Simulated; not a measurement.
# C3H10O4Ti at 6 levels of theory: results, times and hardware

C3H10O4Ti has 18 atoms, and is taken here with a charge of +1 and with spin multiplicity 2. A run at the B2PLYP/def2-TZVPP level (421 basis functions) needed 40 s, on one NVIDIA H100 GPU and 5 threads of an AMD EPYC 7R13 (Zen 3). Every run below took under a minute.

Neighbour distances: Ti–O 1.79 to 1.81 Å, C–O 1.39 Å, O–H 0.96 Å, C–H 1.10 Å. Single points, computed with an electronic-structure code. Settings: def2-TZVPP (421 functions); unrestricted. Each run used one NVIDIA H100 GPU and 5 threads of an AMD EPYC 7R13 (Zen 3).
- PBE-D4: 47 s; energy −1270.07970 hartree
- r²SCAN-D4: 44 s; energy −1270.51347 hartree
- B3LYP-D4: 26 s; energy −1270.78618 hartree
- PBE0-D4: 49 s; energy −1270.06689 hartree
- ωB97M-V: 37 s; energy −1270.48723 hartree
- B2PLYP (12 frozen orbitals): 40 s; energy −1270.26103 hartree

No ratio to PBE-D4 is drawn for the higher levels, because of searches for a lower state.

The B2PLYP run was launched with `dft run in.yaml --threads 5 --pin off --events-out ev --progress --plain --max-ram 66560MiB --backend cuda --devices 0, --max-vram 37GiB`.

Times are wall-clock times, each measured once on a shared host, where other jobs can slow it. Other jobs may have used the GPU too. The times of the program are those of a development build of December 2026. Unless noted, its times include a search for a lower state from other starts. The results hold for the settings shown, and need not be converged.
